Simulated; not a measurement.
# What PBEsol and HSE06 cost for YIn31O47

The system is a supercell of composition YIn31O47 with a charge of −1 per cell. A run at the HSE06 level (79 atoms, 1×1×1 shifted k mesh) finished in 49 s, on one NVIDIA GB200 GPU and 8 threads of an Arm Neoverse V2. Every run below took under a minute.

Cell: 79 atoms, edges of 10.161 Å, angles of 90°, 13.28 Å³ per atom. Single point with forces, populations and analysis of states, run with an electronic-structure code. Settings: plane waves to 420 eV with PAW; a 1×1×1 shifted k mesh; spin-polarised; symmetry off. HSE06 took 49 s on one NVIDIA GB200 GPU and 8 threads of an Arm Neoverse V2. Result: gap 0.29 eV, largest force 0.207 eV/Å, net moment 1.00 μB.

At one k point in this cell, the results of HSE06 may be off.

Starting cell: 79 atoms, edges of 10.161 Å, angles of 90°, 13.28 Å³ per atom. Its atoms' positions may differ from those above. Relaxation of the atoms, computed with an electronic-structure code. Further output: populations. Settings: plane waves to 420 eV with PAW; a 1×1×1 shifted k mesh; spin-polarised; symmetry off. PBEsol took 7.8 s on one NVIDIA GB200 GPU and 8 threads of an Arm Neoverse V2. Result: gap 0.06 eV, net moment 0.89 μB.

The HSE06 run was launched with `dft run in.yaml --threads 8 --pin off --max-ram 118750MiB --runs-dir r --events-out ev --progress --plain --backend cuda --devices 0, --max-vram 170GiB`.

Each time is the wall time of a single run on a shared host, where other jobs can slow it. Other jobs may have used the GPU too. The times of the program are those of a development build of December 2026. With spin, its times can include a search for a lower state. Gaps lie between the cell's highest filled and lowest empty level on the k mesh. The results hold for the settings shown, and need not be converged.
